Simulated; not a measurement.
# What PBE and CCSDT(Q) cost for TaHCl2

TaHCl2 has 4 atoms, and is taken here with a charge of +1 and with spin multiplicity 2. A run at the CCSDT(Q)/def2-SVP level (73 basis functions) finished in 66 s, on one NVIDIA H100 GPU and 2 threads of an AMD EPYC 7R13 (Zen 3). Every run below took under five minutes.

Neighbour distances: Ta–Cl 2.25 Å, Ta–H 1.77 Å. Single points, computed with an electronic-structure code. Settings: def2-SVP (73 functions); unrestricted; core potential.

| Method | Energy (hartree) | Correlation energy (hartree) | Wall time | Hardware | Notes |
| --- | --- | --- | --- | --- | --- |
| PBE | −977.14244 | – | 9.5 s | 1 thread, AMD EPYC 7R13 (Zen 3) |  |
| r²SCAN | −977.46073 | – | 19 s | 1 thread, AMD EPYC 7R13 (Zen 3) | also forces |
| HF | −975.48332 | – | 3.6 s | 1 thread, AMD EPYC 7R13 (Zen 3) |  |
| B3LYP | −977.53744 | – | 4.2 s | 1 thread, AMD EPYC 7R13 (Zen 3) |  |
| r²SCANh | −977.43461 | – | 7.5 s | 1 thread, AMD EPYC 7R13 (Zen 3) |  |
| ωB97M-V | −977.34956 | – | 24 s | 1 thread, AMD EPYC 7R13 (Zen 3) | also forces |
| B2PLYP | −977.00433 | – | 6.0 s | 1 thread, AMD EPYC 7R13 (Zen 3) | 14 frozen orbitals |
| RPA@PBE | −976.07108 | −0.63878 | 13 s | 1 thread, AMD EPYC 7R13 (Zen 3) | 14 frozen orbitals |
| CCSD(T) | −975.89861 | −0.41529 | 44 s | 1 thread, AMD EPYC 7R13 (Zen 3) | 14 frozen orbitals; also forces |
| CCSDT(Q) | −975.90094 | −0.41761 | 66 s | 1 × NVIDIA H100 + 2 threads, AMD EPYC 7R13 (Zen 3) | 14 frozen orbitals |

No ratio to PBE is drawn for the higher levels, because of different hardware or settings or searches for a lower state. CCSDT(Q) lies 2.33 millihartree below CCSD(T).

The CCSDT(Q) run was launched with `dft run in.yaml --threads 2 --pin off --events-out ev --progress --plain --max-ram 24576MiB --backend cuda --devices 0, --max-vram 18GiB`.

Times are wall-clock times, each measured once on a host shared with other jobs, which makes it rough. Other jobs may have used the GPU too. The program was a development build of December 2026, and later builds may differ in speed. Unless noted, its times include a search for a lower state from other starts. Results belong to these settings; their convergence is not shown here.
